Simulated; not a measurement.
# C2H6Cl2NY at 2 levels of theory: results, times and hardware

C2H6Cl2NY has 12 atoms, and is taken here as neutral and with spin multiplicity 3, which need not be its ground state. A run at the CCSD(T)/def2-SVP level (139 basis functions) finished in 4.1 min, on 2 threads of an Arm Neoverse V2.

Neighbour distances: Y–Cl 2.47 Å, Y–N 2.43 Å, C–N 1.43 Å, C–H 1.10 to 1.11 Å. Single points, computed with an electronic-structure code. Settings: unrestricted; core potential. Each run used 2 threads of an Arm Neoverse V2.

| Method | Basis | Energy (hartree) | Correlation energy (hartree) | Wall time | Notes |
| --- | --- | --- | --- | --- | --- |
| MP2 | def2-TZVPP (317 functions) | −1091.94882 | −1.14445 | 49 s | 13 frozen orbitals |
| CCSD(T) | def2-SVP (139 functions) | −1091.28649 | −0.94677 | 4.1 min | 13 frozen orbitals |

No cost ratio is given, since the runs differ in settings.

The CCSD(T)/def2-SVP run was launched with `dft run input.yaml --threads 2 --pin off --max-ram 6090MiB --events-out events.jsonl --progress --plain --runs-dir runs`.

Times are wall-clock times, each measured once on a shared host, where other jobs can slow it. The program was a development build of December 2026, and later builds may differ in speed. Unless noted, its times include a search for a lower state from other starts. Results belong to these settings; their convergence is not shown here.
